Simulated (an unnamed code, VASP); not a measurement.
# CaC2: results and run times by method

The system is a crystal of composition CaC2. A run at the HSE06 level (6 atoms, 4×4×2 k mesh) took 35 s in the unnamed code, on 4 threads of an Arm Neoverse V1. Every run below took under five minutes.

Cell: 6 atoms, space group Immm, edges of 3.779, 4.073 and 7.220 Å, angles of 85.4°, 90° and 62.4°, 16.35 Å³ per atom. Single points with forces, stress and bands on a path, run with the unnamed code. Settings: no spin polarisation. Each run used 4 threads of an Arm Neoverse V1.

| Method | Basis | k mesh | Gap (eV) | Pressure (GPa) | Largest force (eV/Å) | Wall time | Notes |
| --- | --- | --- | --- | --- | --- | --- | --- |
| PBE | PAW, 420 eV | 8×8×4 | 2.39 | 1.3 | 0.631 | 5.9 s | also fields on a grid |
| r²SCAN | PAW, 500 eV | 8×8×4 | 2.77 | 0.0 | 0.001 | 12 s |  |
| HF | PAW, 420 eV | 4×4×2 | 10.25 | 2.7 | 2.678 | 43 s |  |
| HSE06 | PAW, 420 eV | 4×4×2 | 3.78 | −0.2 | 0.311 | 35 s |  |
| PBE0 | PAW, 420 eV | 4×4×2 | 4.53 | −0.2 | 0.344 | 34 s |  |

With matching settings and hardware, PBE0 took about 0.79 times as long as HF. A ratio under one can come from fewer iterations or a quieter host.

Starting cell: 6 atoms, space group C2/m, edges of 4.065, 4.065 and 7.447 Å, angles of 104.8°, 104.8° and 56.4°, 16.33 Å³ per atom. Relaxations of cell and atoms, computed with the unnamed code. Settings: an 8×8×4 k mesh; no spin polarisation. Hardware for each run: 4 threads of an Intel Xeon Platinum 8259CL (Cascade Lake).

| Method | Basis | Relaxed volume (Å³/atom) | Gap (eV) | Wall time |
| --- | --- | --- | --- | --- |
| LDA | PAW, 420 eV | 15.01 | 1.95 | 25 s |
| r²SCAN | PAW, 500 eV | 16.16 | 2.62 | 41 s |

No ratio is drawn from the two times, since the runs differ in settings.

Another cell: 6 atoms, space group C2/m, edges of 4.059, 4.059 and 7.416 Å, angles of 104.9°, 104.9° and 56.3°, 16.21 Å³ per atom. Single point with forces and stress, computed with VASP 6.6.1. Settings: plane waves to 520 eV with PAW (C, Ca_sv); a 4×4×2 k mesh; no spin polarisation; HSE06. Result: gap 3.59 eV, pressure −0.1 GPa, largest force 0.340 eV/Å.

The HSE06 (unnamed code) run was launched with `dft run input.yaml --threads 4 --pin off --max-ram 5529MiB --backend cpu --events-out ev --progress --plain --runs-dir out`.

Times are wall-clock times, each measured once on a shared host, where other jobs can slow it. The times of the unnamed code are those of a development build of December 2026. Gaps are read on the k mesh, which can miss the band edges. Results belong to these settings; their convergence is not shown here.
